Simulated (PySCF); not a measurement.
# Pt2H5 at 4 levels of theory: results, times and hardware

Pt2H5 has 7 atoms, and is taken here with a charge of −1 and with spin multiplicity 1. A run at the TPSSh level (89 basis functions) needed 5.7 s in PySCF, on 2 threads of an Arm Neoverse V1, building on an earlier run.

Neighbour distances: Pt–Pt 2.74 Å, Pt–H 1.66 to 1.72 Å. Single points with forces, computed with PySCF 2.14.0. Settings: Pt def2-SVP with ECP60, H def2-SVP (89 functions); density fitting; started from an earlier run. Each run used 2 threads of an Arm Neoverse V1.
- PBE: 4.3 s; energy −241.83714 hartree, HOMO–LUMO gap 2.69 eV
- TPSS: 6.2 s; energy −241.72368 hartree, HOMO–LUMO gap 2.80 eV
- HF: 1.8 s; energy −239.64853 hartree, HOMO–LUMO gap 8.81 eV
- TPSSh: 5.7 s; energy −241.68305 hartree, HOMO–LUMO gap 3.45 eV

No ratio to PBE is drawn for TPSS or TPSSh, because of a start from an earlier run.

The TPSSh run was launched with `OMP_NUM_THREADS=2 python run.py`.

Each time is the wall time of a single run on a shared host, where other jobs can slow it. Results belong to these settings; their convergence is not shown here.
